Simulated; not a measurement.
# How long does CCSD(T) take for CH5FGeOSi?

CH5FGeOSi (SMILES F[Si]1([GeH3])CO1) has 10 atoms, and is taken here as neutral and with spin multiplicity 1. A run at the CCSD(T)/def2-TZVPP level (253 basis functions) took 4.0 min, on 4 threads of an Arm Neoverse V1.

Neighbour distances include: Ge–Si 2.36 Å, Si–F 1.59 Å, Si–O 1.64 Å, Si–C 1.80 Å. Single points, run with an electronic-structure code. Each one ran with 4 threads of an Arm Neoverse V1.

| Method | Basis | Energy (hartree) | Correlation energy (hartree) | HOMO–LUMO gap (eV) | Dipole (D) | Wall time | Notes |
| --- | --- | --- | --- | --- | --- | --- | --- |
| PBE-D4 | def2-TZVPP (253 functions) | −2582.14587 | – | 5.04 | 1.91 | 2.7 s | also forces |
| r²SCAN-D4 | def2-TZVPP (253 functions) | −2582.69961 | – | 5.49 | 1.97 | 5.5 s | also forces |
| PBE0-D4 | def2-TZVPP (253 functions) | −2582.22966 | – | 7.12 | – | 3.5 s |  |
| ωB97M-V | def2-TZVPP (253 functions) | −2582.62540 | – | 11.12 | 2.16 | 13 s | also forces |
| ωB97X-V | def2-TZVPP (253 functions) | −2582.52486 | – | 11.49 | – | 9.0 s |  |
| B2PLYP | def2-TZVPP (253 functions) | −2582.20482 | – | – | – | 6.5 s | 17 frozen orbitals |
| MP2 | def2-QZVPP (480 functions) | −2580.94655 | −1.35408 | – | – | 25 s | 17 frozen orbitals |
| CCSD(T) | def2-TZVPP (253 functions) | −2580.62382 | −1.09317 | – | – | 4.0 min | 17 frozen orbitals |

On like hardware and at like settings, r²SCAN-D4/def2-TZVPP took about 2.0 times as long as PBE-D4/def2-TZVPP, and ωB97M-V/def2-TZVPP about 4.8 times. No ratio to PBE-D4/def2-TZVPP is drawn for the other higher levels, since the runs differ in settings.

The CCSD(T)/def2-TZVPP run was launched with `dft run in.yaml --threads 4 --pin off --events-out ev --progress --plain --max-ram 10444MiB`.

Each time is the wall time of a single run on a shared host, where other jobs can slow it. The program was a development build of December 2026, and later builds may differ in speed. Unless noted, its times include a search for a lower state from other starts. The results hold for the settings shown, and need not be converged.
